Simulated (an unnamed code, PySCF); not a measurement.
# How long does CCSD(T) take for C2H7NSSi2?

C2H7NSSi2 (SMILES C[SiH](C#N)S[SiH3]) has 13 atoms, and is taken here as neutral and with spin multiplicity 1. A run at the CCSD(T)/def2-SVP level (131 basis functions) needed 13 s in the unnamed code, on 4 threads of an Arm Neoverse V1.

Neighbour distances include: Si–S 2.14 to 2.17 Å, Si–C 1.86 to 1.87 Å, C–N 1.17 Å, Si–H 1.49 Å. Single points, computed with the unnamed code. Each run used 4 threads of an Arm Neoverse V1.

| Method | Basis | Energy (hartree) | Correlation energy (hartree) | Wall time | Notes |
| --- | --- | --- | --- | --- | --- |
| MP2 | def2-TZVPP (317 functions) | −1110.74998 | −0.93547 | 7.8 s | 18 frozen orbitals |
| CCSD(T) | def2-SVP (131 functions) | −1110.15496 | −0.84108 | 13 s | 18 frozen orbitals |

No cost ratio is given, since the runs differ in settings.

Another geometry was used too. Neighbour distances include: Si–S 2.15 to 2.16 Å, Si–C 1.87 to 1.89 Å, C–N 1.15 Å, Si–H 1.45 to 1.46 Å. NMR calculation with field gradients, run with PySCF 2.14.0 (with in-house routines). Settings: IGLO-II (213 functions); density fitting; continuum solvent, methanol; PBE0. Result: mean C shielding 125.3 ppm, mean H shielding 28.72 ppm, HOMO–LUMO gap 6.81 eV.

Another geometry was used too. Neighbour distances include: Si–S 2.15 to 2.16 Å, Si–C 1.87 to 1.90 Å, C–N 1.15 Å, Si–H 1.45 to 1.46 Å. Single point, computed with the unnamed code. Settings: def2-SVP (131 functions); no search from other starts. r²SCAN-D4 took 1.9 s on 4 threads of an Arm Neoverse V1. Result: energy −1111.83514 hartree.

The CCSD(T)/def2-SVP run was launched with `dft run input.yaml --threads 4 --pin off --max-ram 7830MiB --events-out events.jsonl --progress --plain --runs-dir runs`.

Times are wall-clock times, each measured once on a shared host, where other jobs can slow it. The times of the unnamed code are those of a development build of December 2026. Unless noted, its times include a search for a lower state from other starts. Results belong to these settings; their convergence is not shown here.
